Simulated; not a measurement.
How long does HSE06 take for Be32NSe31?

The system is a supercell of composition Be32NSe31 with a charge of −1 per cell. A relaxation of the atoms at the HSE06 level (64 atoms, 1×1×1 shifted k mesh) finished in 22 s, on one NVIDIA GB200 GPU and 8 threads of an Arm Neoverse V2.

Starting cell: 64 atoms, edges of 10.258 Å, angles of 90°, 16.86 Å³ per atom. Relaxation of the atoms, run with an electronic-structure code. Further output: populations and analysis of states. Settings: plane waves to 420 eV with PAW; a 1×1×1 shifted k mesh; no spin polarisation; symmetry off. HSE06 took 22 s on one NVIDIA GB200 GPU and 8 threads of an Arm Neoverse V2. Result: gap 4.22 eV.

Starting cell: 64 atoms, edges of 10.258 Å, angles of 90°, 16.86 Å³ per atom. Its atoms' positions may differ from those above. Relaxation of the atoms, computed with an electronic-structure code. Further output: populations. Settings: plane waves to 420 eV with PAW; a 1×1×1 shifted k mesh; no spin polarisation; symmetry off. PBEsol took 4.2 s on one NVIDIA GB200 GPU and 8 threads of an Arm Neoverse V2. Result: gap 3.20 eV.

The HSE06 run was launched with:
    dft run in.yaml --threads 8 --pin off --max-ram 118750MiB --runs-dir r --events-out ev --progress --plain --backend cuda --devices 0, --max-vram 170GiB

Each time is the wall time of a single run on a host shared with other jobs, which makes it rough. Other jobs may have used the GPU too. The program was a development build of December 2026, and later builds may differ in speed. Gaps lie between the cell's highest filled and lowest empty level on the k mesh. The results hold for the settings shown, and need not be converged.
